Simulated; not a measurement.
# How long does r²SCAN take for CH7GeNSi?

CH7GeNSi has 11 atoms, and is taken here as neutral and with spin multiplicity 1. A run at the r²SCAN-D4/def2-SVP level (113 basis functions) needed 2.4 s, on 2 threads of an Arm Neoverse V1. Every run below took under ten seconds.

Neighbour distances include: Ge–Si 2.41 Å, Si–N 1.73 Å, C–N 1.43 Å, Ge–H 1.62 Å. Single points, computed with an electronic-structure code. Each run used 2 threads of an Arm Neoverse V1.
- r²SCAN-D4 (def2-SVP, 113 functions; no search from other starts): 2.4 s; energy −2463.00328 hartree
- HF (STO-3G, 44 functions): 0.24 s; energy −2432.51639 hartree

No cost ratio is given, since the runs differ in settings.

The r²SCAN-D4/def2-SVP run was launched with `dft run input.yaml --threads 2 --pin off --max-ram 4350MiB --events-out events.jsonl --progress --plain --runs-dir runs`.

Times are wall-clock times, each measured once on a shared host, where other jobs can slow it. The times of the program are those of a development build of December 2026. Unless noted, its times include a search for a lower state from other starts. The results hold for the settings shown, and need not be converged.
